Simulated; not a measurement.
# What PBE and r²SCAN cost for KPt4Si4

The system is a crystal of composition KPt4Si4. A run at the r²SCAN level (9 atoms, 10×10×10 k mesh) finished in 64 s, on 2 threads of an Intel Xeon 6975P-C (Granite Rapids).

Starting cell: 9 atoms, space group I4, edges of 6.378 Å, angles of 97.5°, 97.5° and 137.6°, 18.13 Å³ per atom. Relaxation of cell and atoms, run with an electronic-structure code. Settings: plane waves to 420 eV with PAW; a 10×10×10 k mesh; no spin polarisation. PBE took 16 min on 1 thread of an Arm Neoverse V2. Result: relaxed volume 18.52 Å³/atom, no gap.

The cell is the same as at the start above. Single point with forces, stress and populations, computed with an electronic-structure code. Settings: plane waves to 420 eV with PAW; a 10×10×10 k mesh; no spin polarisation. PBEsol took 43 s on 2 threads of an Intel Xeon 6975P-C (Granite Rapids). Result: no gap, pressure −1.4 GPa, largest force 0.062 eV/Å.

Another cell: 9 atoms, space group I4, edges of 6.335 Å, angles of 98.8°, 98.8° and 134.1°, 18.68 Å³ per atom. Single point with forces and stress, computed with an electronic-structure code. Settings: plane waves to 500 eV with PAW; a 10×10×10 k mesh; no spin polarisation. r²SCAN took 64 s on 2 threads of an Intel Xeon 6975P-C (Granite Rapids). Result: no gap, pressure −3.9 GPa, largest force 0.708 eV/Å.

The forces show that the atoms are well away from equilibrium.

The r²SCAN run was launched with `dft run input.yaml --threads 2 --pin off --max-ram 3584MiB --backend cpu --events-out ev --progress --plain --runs-dir out`.

Each time is the wall time of a single run on a shared host, where other jobs can slow it. The times of the program are those of a development build of December 2026. The results hold for the settings shown, and need not be converged.
